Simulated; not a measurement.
What HF and r²SCAN cost for CH3AlSiSn

CH3AlSiSn has 7 atoms, and is taken here as neutral and with spin multiplicity 1. A run at the r²SCAN-D4/def2-SVP level (91 basis functions) finished in 4.2 s, on 1 thread of an Arm Neoverse V1. Every run below took under ten seconds.

Neighbour distances include: Sn–Si 2.69 Å, Al–Sn 2.57 Å, Al–Si 2.71 Å, Si–C 1.98 Å. No bond of normal length joins CH2AlSiSn and H, which come within 2.14 Å. Single points, run with an electronic-structure code. Each run used 1 thread of an Arm Neoverse V1.

Method     Basis                    Energy (hartree)  Wall time  Notes
r²SCAN-D4  def2-SVP (91 functions)  −785.87923        4.2 s      no search from other starts; core potential
HF         STO-3G (53 functions)    −6526.89675       1.0 s

No cost ratio is given, since the runs differ in settings.

The r²SCAN-D4/def2-SVP run was launched with:
    dft run input.yaml --threads 1 --pin off --max-ram 2610MiB --events-out events.jsonl --progress --plain --runs-dir runs

Times are wall-clock times, each measured once on a shared host, where other jobs can slow it. The times of the program are those of a development build of December 2026. Unless noted, its times include a search for a lower state from other starts. The results hold for the settings shown, and need not be converged.
